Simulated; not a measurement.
# AlSi3HCl at 2 levels of theory: results, times and hardware

AlSi3HCl has 6 atoms, and is taken here as neutral and with spin multiplicity 2. A run at the r²SCAN-D4/def2-SVP level (95 basis functions) needed 8.1 s, on 2 threads of an Arm Neoverse V2.

Neighbour distances: Al–Cl 2.07 Å, Si–Si 2.22 to 2.23 Å, Al–Si 2.45 to 2.67 Å, Al–H 1.59 Å. Single points, computed with an electronic-structure code. Settings: unrestricted. Each one ran with 2 threads of an Arm Neoverse V2.

| Method | Basis | Energy (hartree) | Wall time | Notes |
| --- | --- | --- | --- | --- |
| r²SCAN-D4 | def2-SVP (95 functions) | −1571.04691 | 8.1 s | no search from other starts |
| HF | STO-3G (46 functions) | −1550.88597 | 4.8 s |  |

No cost ratio is given, since the runs differ in settings. ⟨S²⟩ of the unrestricted determinant reaches 1.69, against 0.75 for a pure spin state.

The r²SCAN-D4/def2-SVP run was launched with `dft run input.yaml --threads 2 --pin off --max-ram 4350MiB --events-out events.jsonl --progress --plain --runs-dir runs`.

Times are wall-clock times, each measured once on a host shared with other jobs, which makes it rough. The program was a development build of December 2026, and later builds may differ in speed. Unless noted, its times include a search for a lower state from other starts. Results belong to these settings; their convergence is not shown here.
